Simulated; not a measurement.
# What PBE and HSE06 cost for Si63C63F

The system is a supercell of composition Si63C63F. A run at the HSE06 level (127 atoms, 1×1×1 shifted k mesh) took 91 s, on one NVIDIA H100 GPU and 4 threads of an AMD EPYC 7R13 (Zen 3), building on an earlier run. Every run below took under five minutes.

Cell: 127 atoms, edges of 12.388 Å, angles of 60°, 10.58 Å³ per atom. Single points with forces, computed with an electronic-structure code. Settings: spin-polarised; total moment held. Each one ran with one NVIDIA H100 GPU and 4 threads of an AMD EPYC 7R13 (Zen 3).

| Method | Basis | k mesh | Gap (eV) | Largest force (eV/Å) | Net moment (μB) | Wall time | Notes |
| --- | --- | --- | --- | --- | --- | --- | --- |
| PBE | PAW (an earlier set), 420 eV | 2×2×2 shifted | none | 0.193 | 3.00 | 30 s | started from an earlier run; also populations, field gradients and analysis of states |
| r²SCAN | PAW (an earlier set), 500 eV | 2×2×2 shifted | none | 0.441 | 3.00 | 25 s |  |
| HSE06 | PAW (an earlier set), 420 eV | 1×1×1 shifted | 0.44 | 0.371 | 3.00 | 91 s | started from an earlier run; also populations, field gradients and analysis of states |

No ratio to PBE is drawn for r²SCAN or HSE06, since the runs differ in settings. At one k point in this cell, the results of HSE06 may be off.

Times are wall-clock times, each measured once on a host shared with other jobs, which makes it rough. Other jobs may have used the GPU too. The program was a development build of December 2026, and later builds may differ in speed. With spin, its times can include a search for a lower state. Gaps lie between the cell's highest filled and lowest empty level on the k mesh. The results hold for the settings shown, and need not be converged.
